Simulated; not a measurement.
# The cost of calculations on C27H17F3OS3

C27H17F3OS3 (SMILES COc1ccc(-c2ccc(-c3ccc(-c4ccc(-c5ccc(C(F)=C(F)F)cc5)s4)s3)s2)cc1) has 51 atoms, and is taken here as neutral and with spin multiplicity 1. A run at the PBE0-D4/def2-SVP level (573 basis functions) took 12 s, on one NVIDIA H100 GPU and 2 threads of an AMD EPYC 7R13 (Zen 3), building on an earlier run.

Neighbour distances include: C–S 1.75 Å, C–F 1.32 to 1.36 Å, C–O 1.36 to 1.42 Å, C–C 1.36 to 1.46 Å. Single points, run with an electronic-structure code. Settings: def2-SVP (573 functions); no search from other starts; density fitting; started from an earlier run. Each run used one NVIDIA H100 GPU and 2 threads of an AMD EPYC 7R13 (Zen 3).
- PBE-D4: 8.0 s; energy −2604.92769 hartree, HOMO–LUMO gap 1.72 eV
- r²SCAN-D4: 9.5 s; energy −2606.19086 hartree, HOMO–LUMO gap 1.85 eV
- PBE0-D4 (also forces): 12 s; energy −2605.07867 hartree, HOMO–LUMO gap 3.01 eV, dipole 4.82 D

No ratio to PBE-D4 is drawn for r²SCAN-D4 or PBE0-D4, because of different settings or a start from an earlier run.

The PBE0-D4 run was launched with `dft run in.yaml --threads 2 --pin off --events-out ev --progress --plain --max-ram 32768MiB --backend cuda --devices 0, --max-vram 18GiB`.

Each time is the wall time of a single run on a host shared with other jobs, which makes it rough. Other jobs may have used the GPU too. The times of the program are those of a development build of December 2026. The results hold for the settings shown, and need not be converged.
